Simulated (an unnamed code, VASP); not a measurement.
# What r²SCAN and HSE06 cost for Rb2LiGaF6

The system is a crystal of composition Rb2LiGaF6. A run at the HSE06 level (20 atoms, 2×2×2 k mesh) finished in 3.3 min in the unnamed code, on 6 threads of an AMD EPYC 7R43 (Zen 3).

Cell: 20 atoms, space group R-3m, edges of 10.047 Å, angles of 33.8°, 13.97 Å³ per atom. Single points with forces, stress, DOS, Bader charges, populations and fields on a grid, computed with the unnamed code. Settings: no spin polarisation. Each run used 6 threads of an AMD EPYC 7R43 (Zen 3).
- r²SCAN (plane waves to 500 eV with PAW (an earlier set); 6×6×6 mesh; also bands on a path): 1.8 min; gap 7.48 eV, pressure 0.0 GPa, largest force 0.008 eV/Å
- HSE06 (plane waves to 420 eV with PAW (an earlier set); 2×2×2 mesh; also bands on a path): 3.3 min; gap 8.89 eV, pressure 1.3 GPa, largest force 0.057 eV/Å
- PBE0 (plane waves to 420 eV with PAW (an earlier set); 2×2×2 mesh): 86 s; gap 9.66 eV, pressure 1.2 GPa, largest force 0.058 eV/Å

No ratio to r²SCAN is drawn for HSE06 or PBE0, since the runs differ in settings.

The cell is the same as above. Single point with forces and stress, run with VASP 6.6.1. Settings: plane waves to 650 eV with PAW (F, Ga_d, Li_sv, Rb_sv); a 2×2×2 k mesh; no spin polarisation; PBE0 (PRECFOCK = Fast). Result: gap 9.65 eV, pressure 1.1 GPa, largest force 0.058 eV/Å.

Starting cell: 20 atoms, space group R-3m, edges of 10.105 Å, angles of 33.7°, 14.17 Å³ per atom. Relaxation of cell and atoms, computed with the unnamed code. Settings: plane waves to 500 eV with PAW (an earlier set); a 4×4×4 k mesh; no spin polarisation. r²SCAN took 1.7 min on 6 threads of an AMD EPYC 7R43 (Zen 3). Result: relaxed volume 13.97 Å³/atom, gap 7.48 eV.

The HSE06 run was launched with `dft run input.yaml --threads 6 --pin off --max-ram 14336MiB --backend cpu --events-out ev --progress --plain --runs-dir out`.

Each time is the wall time of a single run on a shared host, where other jobs can slow it. The times of the unnamed code are those of a development build of December 2026. Gaps are read on the k mesh, which can miss the band edges. The results hold for the settings shown, and need not be converged.
